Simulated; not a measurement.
The cost of calculations on CaCd

The system is a periodic cell of composition CaCd. A run at the r²SCAN level (2 atoms, 14×14×16 k mesh) took 78 s, on 1 thread of an Arm Neoverse V2. Every run below took under five minutes.

Cell: 2 atoms, edges of 3.859, 3.859 and 3.826 Å, angles of 90°, 28.49 Å³ per atom. Single points with forces, stress, bands on a path, DOS, Bader charges and populations, run with an electronic-structure code. Settings: a 14×14×16 k mesh; no spin polarisation. Each one ran with 1 thread of an Arm Neoverse V2.

Method  Basis        Gap (eV)  Pressure (GPa)  Wall time  Notes
LDA     PAW, 420 eV  none      −3.8            35 s
PBE     PAW, 420 eV  none      0.0             38 s       also fields on a grid
r²SCAN  PAW, 500 eV  none      −0.8            78 s       also fields on a grid

No ratio to PBE is drawn for r²SCAN, since the runs differ in settings.

The r²SCAN run was launched with:
    dft run input.yaml --threads 1 --pin off --max-ram 2560MiB --backend cpu --events-out ev --progress --plain --runs-dir out

Each time is the wall time of a single run on a shared host, where other jobs can slow it. The program was a development build of December 2026, and later builds may differ in speed. Results belong to these settings; their convergence is not shown here.
